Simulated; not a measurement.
Ge20H28: results and run times by method

Ge20H28 has 48 atoms, and is taken here as neutral and with spin multiplicity 1. A run at the RPA@PBE/def2-SVP level (780 basis functions) finished in 20 s, on one NVIDIA H100 GPU and 11 threads of an AMD EPYC 7R13 (Zen 3), building on an earlier run.

Neighbour distances: Ge–Ge 2.45 to 2.46 Å, Ge–H 1.55 to 1.56 Å. Single points, computed with an electronic-structure code. Settings: no search from other starts. Each run used one NVIDIA H100 GPU and 11 threads of an AMD EPYC 7R13 (Zen 3).

Method     Basis                       Energy (hartree)  Correlation energy (hartree)  HOMO–LUMO gap (eV)  Wall time  Notes
PBE-D4     def2-SVP (780 functions)    −41545.91302      –                             4.00                4.8 s      density fitting; started from an earlier run
r²SCAN-D4  def2-TZVP (1128 functions)  −41557.26154      –                             4.32                8.0 s      density fitting; started from an earlier run
HF         6-31G (596 functions)       −41517.08492      –                             10.37               5.0 s      density fitting
B3LYP-D4   6-31G (596 functions)       −41551.35175      –                             5.29                5.5 s      density fitting
PBE0-D4    def2-SVP (780 functions)    −41547.04322      –                             5.59                7.5 s      density fitting; started from an earlier run
MP2        def2-SVP (780 functions)    −41523.38300      −4.64096                      –                   15 s       180 frozen orbitals; started from an earlier run
RPA@PBE    def2-SVP (780 functions)    −41525.18786      −6.86898                      –                   20 s       180 frozen orbitals; started from an earlier run

No ratio to PBE-D4/def2-SVP is drawn for the higher levels, because of different settings or a start from an earlier run.

The RPA@PBE/def2-SVP run was launched with:
    dft run in.yaml --threads 11 --pin off --events-out ev --progress --plain --max-ram 174080MiB --backend cuda --devices 0, --max-vram 75GiB

Times are wall-clock times, each measured once on a host shared with other jobs, which makes it rough. The program was a development build of December 2026, and later builds may differ in speed. Results belong to these settings; their convergence is not shown here.
